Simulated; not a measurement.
# Timings for In3Ga2: PBE, PBE0 and more

In3Ga2 has 5 atoms, and is taken here with a charge of −1 and with spin multiplicity 3, which need not be its ground state. A run at the PBE0-D4/def2-TZVPD level (276 basis functions) took 39 s, on 4 threads of an Arm Neoverse V1. Every run below took under a minute.

Neighbour distances: In–In 2.91 Å, In–Ga 2.71 to 2.90 Å, Ga–Ga 2.45 Å. Single points, run with an electronic-structure code. Settings: def2-TZVPD (276 functions); unrestricted; no search from other starts; core potential. Hardware for each run: 4 threads of an Arm Neoverse V1.

| Method | Energy (hartree) | Wall time | Notes |
| --- | --- | --- | --- |
| PBE-D4 | −4419.72798 | 13 s | started from an earlier run |
| r²SCAN-D4 | −4420.46692 | 35 s | started from an earlier run |
| PBE0-D4 | −4419.77419 | 39 s |  |

No ratio to PBE-D4 is drawn for r²SCAN-D4 or PBE0-D4, because of different settings or a start from an earlier run. The highest filled level lies above zero in at least one run, where the extra charge is then held only by the finite basis.

The PBE0-D4 run was launched with `dft run in.yaml --threads 4 --pin off --events-out ev --progress --plain --max-ram 4787MiB`.

Each time is the wall time of a single run on a host shared with other jobs, which makes it rough. The times of the program are those of a development build of December 2026. The results hold for the settings shown, and need not be converged.
